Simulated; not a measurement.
# C6H7NSi at 2 levels of theory: results, times and hardware

C6H7NSi (SMILES C#CC1=C[SiH2]C(N)=C1) has 15 atoms, and is taken here as neutral and with spin multiplicity 1. A run at the r²SCAN-D4/def2-SVP level (151 basis functions) needed 6.9 s, on 2 threads of an Intel Xeon at 2.5 GHz (Skylake/Cascade Lake). Every run below took under ten seconds.

Neighbour distances include: Si–C 1.87 to 1.91 Å, C–N 1.37 Å, C–C 1.20 to 1.45 Å, Si–H 1.46 to 1.47 Å. Single points, run with an electronic-structure code. Each run used 2 threads of an Intel Xeon at 2.5 GHz (Skylake/Cascade Lake).

| Method | Basis | Energy (hartree) | HOMO–LUMO gap (eV) | Wall time | Notes |
| --- | --- | --- | --- | --- | --- |
| r²SCAN-D4 | def2-SVP (151 functions) | −576.49265 | 2.56 | 6.9 s | no search from other starts |
| HF | STO-3G (51 functions) | −567.70502 | – | 1.3 s |  |

No ratio is drawn from the two times, since the runs differ in settings.

The r²SCAN-D4/def2-SVP run was launched with `dft run input.yaml --threads 2 --pin off --max-ram 5220MiB --events-out events.jsonl --progress --plain --runs-dir runs`.

Times are wall-clock times, each measured once on a host shared with other jobs, which makes it rough. The program was a development build of December 2026, and later builds may differ in speed. Unless noted, its times include a search for a lower state from other starts. The results hold for the settings shown, and need not be converged.
